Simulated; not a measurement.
# ZrI2F2 at 2 levels of theory: results, times and hardware

ZrI2F2 has 5 atoms, and is taken here with a charge of −1 and with spin multiplicity 2. A run at the HSE06/x2c-TZVPPall level (261 basis functions) needed 33 s, on 4 threads of an Intel Xeon 6975P-C (Granite Rapids). Every run below took under a minute.

Neighbour distances: Zr–I 2.70 Å, Zr–F 1.88 Å. Single point, run with an electronic-structure code. Settings: x2c-TZVPPall (261 functions); unrestricted. HSE06 took 33 s on 4 threads of an Intel Xeon 6975P-C (Granite Rapids). Result: energy −18029.17551 hartree.

Another geometry was used too. Neighbour distances: Zr–I 2.58 to 2.84 Å, Zr–F 1.89 to 2.17 Å. The geometry need not be a minimum. Single point, run with an electronic-structure code. Settings: def2-SVPD (150 functions); unrestricted; core potential. BLYP took 12 s on 4 threads of an Intel Xeon 6975P-C (Granite Rapids). Result: energy −842.17603 hartree.

The HSE06/x2c-TZVPPall run was launched with `dft run in.yaml --threads 4 --pin off --events-out ev --progress --plain --max-ram 10444MiB`.

Each time is the wall time of a single run on a host shared with other jobs, which makes it rough. The times of the program are those of a development build of December 2026. Unless noted, its times include a search for a lower state from other starts. Results belong to these settings; their convergence is not shown here.
